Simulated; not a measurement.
# TiH2SeF4 at 12 levels of theory: results, times and hardware

TiH2SeF4 has 8 atoms, and is taken here as neutral and with spin multiplicity 1. A run at the CCSD(T)/def2-TZVPP level (264 basis functions) took 8.0 s, on one NVIDIA H100 GPU and 4 threads of an AMD EPYC 7R13 (Zen 3). Every run below took under a minute.

Neighbour distances: Ti–Se 3.08 Å, Ti–F 1.74 to 1.75 Å, Se–H 1.47 Å. The geometry need not be a minimum. Single points, run with an electronic-structure code.

| Method | Basis | Energy (hartree) | Correlation energy (hartree) | HOMO–LUMO gap (eV) | Wall time | Hardware | Notes |
| --- | --- | --- | --- | --- | --- | --- | --- |
| BLYP-D4 | def2-TZVPP (264 functions) | −3652.15756 | – | – | 2.6 s | 4 threads, AMD EPYC 7R13 (Zen 3) |  |
| PBE-D4 | def2-TZVPP (264 functions) | −3651.15150 | – | – | 2.0 s | 4 threads, AMD EPYC 7R13 (Zen 3) |  |
| B97M-V | def2-TZVPP (264 functions) | −3651.29462 | – | – | 9.5 s | 4 threads, AMD EPYC 7R13 (Zen 3) |  |
| r²SCAN-D4 | def2-TZVPP (264 functions) | −3651.90056 | – | – | 4.0 s | 4 threads, AMD EPYC 7R13 (Zen 3) |  |
| HF | STO-3G (58 functions) | −3607.09018 | – | – | 0.35 s | 4 threads, AMD EPYC 7R13 (Zen 3) |  |
| B3LYP-D4 | def2-TZVPP (264 functions) | −3652.15012 | – | – | 3.8 s | 4 threads, AMD EPYC 7R13 (Zen 3) |  |
| PBE0-D4 | def2-TZVPP (264 functions) | −3651.21600 | – | 5.55 | 4.3 s | 4 threads, AMD EPYC 7R13 (Zen 3) |  |
| ωB97M-V | def2-TZVPP (264 functions) | −3651.78322 | – | – | 11 s | 4 threads, AMD EPYC 7R13 (Zen 3) |  |
| B2PLYP | def2-TZVPP (264 functions) | −3651.33516 | – | – | 8.0 s | 4 threads, AMD EPYC 7R13 (Zen 3) | 18 frozen orbitals |
| MP2 | def2-QZVPP (470 functions) | −3649.87183 | −2.16049 | – | 8.0 s | 1 × NVIDIA H100 + 4 threads, AMD EPYC 7R13 (Zen 3) | 18 frozen orbitals |
| RPA@PBE | def2-TZVPP (264 functions) | −3650.08754 | −2.61502 | – | 9.0 s | 4 threads, AMD EPYC 7R13 (Zen 3) | 18 frozen orbitals |
| CCSD(T) | def2-TZVPP (264 functions) | −3649.42756 | −1.79731 | – | 8.0 s | 1 × NVIDIA H100 + 4 threads, AMD EPYC 7R13 (Zen 3) | 18 frozen orbitals |

With matching settings and hardware, ωB97M-V/def2-TZVPP took about 5.2 times as long as PBE-D4/def2-TZVPP, B2PLYP/def2-TZVPP about 4.0 times and RPA@PBE/def2-TZVPP about 4.5 times. No ratio to PBE-D4/def2-TZVPP is drawn for MP2/def2-QZVPP or CCSD(T)/def2-TZVPP, since the runs differ in hardware or settings.

Neighbour distances at the start include: Ti–Se 2.58 Å, Ti–F 1.73 to 2.19 Å, Se–H 1.47 Å, Ti–H 2.33 Å. Geometry optimisation, run with an electronic-structure code. Settings: def2-TZVP (229 functions). PBE0-D4 took 23 s on one NVIDIA H100 GPU and 4 threads of an AMD EPYC 7R13 (Zen 3). Result: energy −3651.18200 hartree, dipole 2.13 D.

The CCSD(T)/def2-TZVPP run was launched with `dft run in.yaml --threads 4 --pin off --events-out ev --progress --plain --max-ram 66560MiB --backend cuda --devices 0, --max-vram 37GiB`.

Each time is the wall time of a single run on a host shared with other jobs, which makes it rough. Other jobs may have used the GPU too. The program was a development build of December 2026, and later builds may differ in speed. Unless noted, its times include a search for a lower state from other starts. The results hold for the settings shown, and need not be converged.
